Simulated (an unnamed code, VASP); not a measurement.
# AlAsS3 at 2 levels of theory: results, times and hardware

The system is a crystal of composition AlAsS3. A relaxation of cell and atoms at the r²SCAN+rVV10 level (10 atoms, 4×4×4 k mesh) finished in 87 s in the unnamed code, on 4 threads of an Arm Neoverse V2.

Starting cell: 10 atoms, space group R3c, edges of 6.669 Å, angles of 56.5°, 19.29 Å³ per atom. Relaxation of cell and atoms, computed with the unnamed code. Settings: plane waves to 500 eV with PAW; a 4×4×4 k mesh; no spin polarisation. r²SCAN+rVV10 took 87 s on 4 threads of an Arm Neoverse V2. Result: relaxed volume 20.12 Å³/atom, gap 1.91 eV.

The cell is the same as at the start above. Single point with forces, stress and fields on a grid, run with VASP 6.6.1. Settings: plane waves to 500 eV with PAW (Al, As, S); a 4×4×4 k mesh; no spin polarisation; PBEsol, with 1 MPI rank on an Intel Xeon. Result: gap 1.64 eV, pressure 0.1 GPa, largest force 0.018 eV/Å.

The r²SCAN+rVV10 run was launched with `dft run input.yaml --threads 4 --pin off --max-ram 4608MiB --backend cpu --events-out ev --progress --plain --runs-dir out`.

Each time is the wall time of a single run on a shared host, where other jobs can slow it. The unnamed code was a development build of December 2026, and later builds may differ in speed. Gaps are read on the k mesh, which can miss the band edges. The results hold for the settings shown, and need not be converged.
